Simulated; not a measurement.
# RbKI2 at 2 levels of theory: results, times and hardware

The system is a crystal of composition RbKI2. A relaxation of cell and atoms at the r²SCAN+rVV10 level (8 atoms, 6×6×2 k mesh) needed 89 s, on 2 threads of an AMD EPYC 7R13 (Zen 3). Every run below took under five minutes.

Starting cell: 8 atoms, space group P6_3/mmc, edges of 4.949, 4.949 and 17.346 Å, angles of 90°, 90° and 120°, 46.00 Å³ per atom. Relaxation of cell and atoms, run with an electronic-structure code. Further output: fields on a grid. Settings: plane waves to 500 eV with PAW; a 6×6×2 k mesh; no spin polarisation. r²SCAN+rVV10 took 89 s on 2 threads of an AMD EPYC 7R13 (Zen 3). Result: relaxed volume 46.17 Å³/atom, gap 4.28 eV.

Starting cell: 16 atoms, space group P1, edges of 5.011, 9.734 and 17.242 Å, angles of 89.5°, 91.5° and 118.9°, 46.01 Å³ per atom. Relaxation of cell and atoms, computed with an electronic-structure code. Settings: plane waves to 420 eV with PAW; a 4×4×2 k mesh; no spin polarisation. PBEsol took 56 s on one NVIDIA H100 GPU and 2 threads of an AMD EPYC 7R13 (Zen 3). Result: relaxed volume 46.03 Å³/atom, gap 3.65 eV.

The r²SCAN+rVV10 run was launched with `dft run input.yaml --threads 2 --pin off --max-ram 29491MiB --backend cpu --events-out ev --progress --plain --runs-dir out`.

Times are wall-clock times, each measured once on a shared host, where other jobs can slow it. Other jobs may have used the GPU too. The times of the program are those of a development build of December 2026. Gaps are read on the k mesh, which can miss the band edges. The results hold for the settings shown, and need not be converged.
